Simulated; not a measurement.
# The cost of calculations on CClP

CClP has 3 atoms, and is taken here as neutral and with spin multiplicity 1. A run at the CCSDT(Q)/cc-pVDZ level (50 basis functions) needed 11 s, on 1 thread of an Arm Neoverse V2.

Neighbour distances: C–Cl 1.63 Å, C–P 1.54 Å. Single points, run with an electronic-structure code. Settings: cc-pVDZ (50 functions). Hardware for each run: 1 thread of an Arm Neoverse V2.

| Method | Energy (hartree) | Correlation energy (hartree) | Dipole (D) | Wall time | Notes |
| --- | --- | --- | --- | --- | --- |
| PBE | −839.21458 | – | – | 1.6 s | unrestricted |
| B97M-V | −839.40352 | – | – | 4.4 s | unrestricted |
| r²SCAN | −839.52492 | – | 0.58 | 3.2 s | unrestricted; also forces |
| HF | −838.04593 | – | – | 1.4 s | unrestricted |
| B3LYP | −839.63245 | – | – | 1.5 s | unrestricted |
| BHLYP | −839.57137 | – | – | 2.2 s | unrestricted |
| PBE0 | −839.27450 | – | 0.43 | 1.9 s | unrestricted; also forces |
| B2PLYP | −839.29212 | – | – | 2.6 s | 11 frozen orbitals; unrestricted |
| MP2 | −838.41220 | −0.36636 | – | 0.99 s | no frozen orbitals; unrestricted; density fitting; also forces |
| RPA@PBE | −838.60914 | −0.59098 | – | 1.4 s | 11 frozen orbitals; unrestricted |
| CCSD(T) | −838.46124 | −0.41906 | – | 1.7 s | 11 frozen orbitals; also forces |
| CCSDT(Q) | −838.46371 | −0.42152 | – | 11 s | 11 frozen orbitals |

No ratio to PBE is drawn for the higher levels, because of different settings or searches for a lower state. ⟨S²⟩ of the unrestricted determinant reaches 0.47, against 0.00 for a pure spin state. CCSDT(Q) lies 2.47 millihartree below CCSD(T).

The CCSDT(Q) run was launched with `dft run in.yaml --threads 1 --pin off --events-out ev --progress --plain --max-ram 2393MiB`.

Times are wall-clock times, each measured once on a host shared with other jobs, which makes it rough. The program was a development build of December 2026, and later builds may differ in speed. Unless noted, its times include a search for a lower state from other starts. The results hold for the settings shown, and need not be converged.
